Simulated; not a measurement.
# The cost of calculations on C2H9GaSi

C2H9GaSi (SMILES C[CH2][GaH][SiH3]) has 13 atoms, and is taken here as neutral and with spin multiplicity 1. A run at the CCSD(T)/def2-TZVPP level (278 basis functions) needed 5.0 min, on 4 threads of an Arm Neoverse V1. Every run below took under ten minutes.

Neighbour distances include: Ga–Si 2.42 Å, Ga–C 1.98 Å, C–C 1.52 Å, Ga–H 1.58 Å. Single points, run with an electronic-structure code. Hardware for each run: 4 threads of an Arm Neoverse V1.

| Method | Basis | Energy (hartree) | Correlation energy (hartree) | HOMO–LUMO gap (eV) | Dipole (D) | Wall time | Notes |
| --- | --- | --- | --- | --- | --- | --- | --- |
| LDA | def2-TZVPP (278 functions) | −2290.99954 | – | 3.39 | – | 1.7 s |  |
| revPBE-D4 | def2-TZVPP (278 functions) | −2295.79511 | – | 3.58 | – | 2.7 s |  |
| B97M-V | def2-TZVPP (278 functions) | −2295.55532 | – | 3.85 | – | 13 s |  |
| r²SCAN-D4 | def2-TZVPP (278 functions) | −2295.90449 | – | 3.95 | 1.00 | 6.5 s | also forces |
| HSE06-D4 | def2-TZVPP (278 functions) | −2295.50939 | – | 4.62 | – | 4.8 s |  |
| PBE0-D4 | def2-TZVPP (278 functions) | −2295.52298 | – | 5.38 | – | 4.4 s |  |
| r²SCAN0-D4 | def2-TZVPP (278 functions) | −2295.87035 | – | 5.64 | – | 7.0 s |  |
| B2PLYP | def2-TZVPP (278 functions) | −2295.42249 | – | – | – | 7.5 s | 16 frozen orbitals |
| MP2 | def2-QZVPP (543 functions) | −2294.22940 | −0.99766 | – | – | 49 s | 16 frozen orbitals |
| RPA@PBE | def2-TZVPP (278 functions) | −2294.36285 | −1.24910 | – | – | 7.0 s | 16 frozen orbitals |
| CCSD(T) | def2-TZVPP (278 functions) | −2293.97801 | −0.79927 | – | – | 5.0 min | 16 frozen orbitals |

On like hardware and at like settings, B2PLYP/def2-TZVPP took about 4.4 times as long as LDA/def2-TZVPP, RPA@PBE/def2-TZVPP about 4.1 times and CCSD(T)/def2-TZVPP about 180 times. No ratio to LDA/def2-TZVPP is drawn for r²SCAN-D4/def2-TZVPP or MP2/def2-QZVPP, since the runs differ in settings.

The CCSD(T)/def2-TZVPP run was launched with `dft run in.yaml --threads 4 --pin off --events-out ev --progress --plain --max-ram 10444MiB`.

Times are wall-clock times, each measured once on a shared host, where other jobs can slow it. The times of the program are those of a development build of December 2026. Unless noted, its times include a search for a lower state from other starts. The results hold for the settings shown, and need not be converged.
